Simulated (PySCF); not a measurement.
# What BHandHLYP and PBE0 cost for C7H9NO

C7H9NO (SMILES C#CC(=O)NCC1CC1) has 18 atoms, and is taken here as neutral and with spin multiplicity 1. A TDDFT calculation at the PBE0/def2-SVPD level (255 basis functions) finished in 61 s in PySCF, on 1 thread of an Arm Neoverse V1.

Neighbour distances include: C–O 1.21 Å, C–N 1.36 to 1.45 Å, C–C 1.20 to 1.51 Å, N–H 1.01 Å. TDDFT calculations with polarisability, computed with PySCF 2.14.0 (with in-house routines). Settings: density fitting. Each one ran with 1 thread of an Arm Neoverse V1.

| Method | Basis | Lowest singlet excitation (eV) | HOMO–LUMO gap (eV) | Wall time | Notes |
| --- | --- | --- | --- | --- | --- |
| BHandHLYP | def2-SVP (171 functions) | 5.31 | 9.05 | 22 s | 1 singlet and 2 triplets |
| LC-ωPBE | def2-SVPD (255 functions) | 5.23 | 11.65 | 73 s | 1 singlet and 5 triplets |
| PBE0 | def2-SVPD (255 functions) | 4.95 | 6.67 | 61 s | 6 singlets and 2 triplets; also fields on a grid |

No ratio to BHandHLYP/def2-SVP is drawn for LC-ωPBE/def2-SVPD or PBE0/def2-SVPD, since the runs differ in settings.

Times are wall-clock times, each measured once on a shared host, where other jobs can slow it. Results belong to these settings; their convergence is not shown here.
